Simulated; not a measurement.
What r²SCAN and CCSD(T) cost for B2H2SO

B2H2SO has 6 atoms, and is taken here as neutral and with spin multiplicity 1. A run at the CCSD(T)/def2-TZVPP level (163 basis functions) needed 9.0 s, on 2 threads of an Arm Neoverse V2. Every run below took under ten seconds.

Neighbour distances: B–S 1.84 Å, B–O 1.39 Å, B–B 1.94 Å, B–H 1.20 Å. Single points, computed with an electronic-structure code. Hardware for each run: 2 threads of an Arm Neoverse V2.

Method   Basis                       Energy (hartree)  Correlation energy (hartree)  HOMO–LUMO gap (eV)  Dipole (D)  Wall time  Notes
PBE0     def2-TZVPD (178 functions)  −524.19114        –                             6.54                0.04        3.0 s      also forces
CCSD(T)  def2-TZVPP (163 functions)  −523.74263        −0.64578                      –                   –           9.0 s      8 frozen orbitals

No ratio is drawn from the two times, since the runs differ in settings.

Another geometry was used too. Neighbour distances: B–S 1.82 Å, B–O 1.37 Å, B–B 1.89 Å, B–H 1.16 Å. Single point, run with an electronic-structure code. Settings: def2-SVP (70 functions); no search from other starts. r²SCAN-D4 took 0.81 s on 2 threads of an Arm Neoverse V2. Result: energy −524.09969 hartree.

The CCSD(T)/def2-TZVPP run was launched with:
    dft run input.yaml --threads 2 --pin off --max-ram 4350MiB --events-out events.jsonl --progress --plain --runs-dir runs

Times are wall-clock times, each measured once on a shared host, where other jobs can slow it. The times of the program are those of a development build of December 2026. Unless noted, its times include a search for a lower state from other starts. The results hold for the settings shown, and need not be converged.
